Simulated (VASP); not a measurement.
# TaSi15C16 at 2 levels of theory: results, times and hardware

The system is a supercell of composition TaSi15C16 with a charge of +1 per cell. A run at the r²SCAN level (32 atoms, 4×4×2 k mesh) finished in 31 min in VASP, with 1 MPI rank on an Intel Xeon Platinum 8375C (Ice Lake).

Cell: 32 atoms, edges of 6.152, 6.152 and 10.096 Å, angles of 90°, 90° and 120°, 10.34 Å³ per atom. Single points with forces and stress, run with VASP 6.6.1. Settings: plane waves to 520 eV with PAW (C, Si, Ta_pv); a 4×4×2 k mesh; no spin polarisation.

| Method | Largest force (eV/Å) | Wall time | Hardware | Notes |
| --- | --- | --- | --- | --- |
| PBE | 0.057 | 11 min | 1 MPI rank, Intel Xeon Platinum 8259CL (Cascade Lake) |  |
| r²SCAN | 0.081 | 31 min | 1 MPI rank, Intel Xeon Platinum 8375C (Ice Lake) | also field gradients |

No ratio is drawn from the two times, since the runs differ in hardware and settings. The time of r²SCAN includes a first step with PBE, which took 6.9 min.

Each step of the r²SCAN run was launched with `mpirun -np 1 vasp_std > vasp.out`.

Each time is the wall time of a single run on a shared host, where other jobs can slow it. The results hold for the settings shown, and need not be converged.
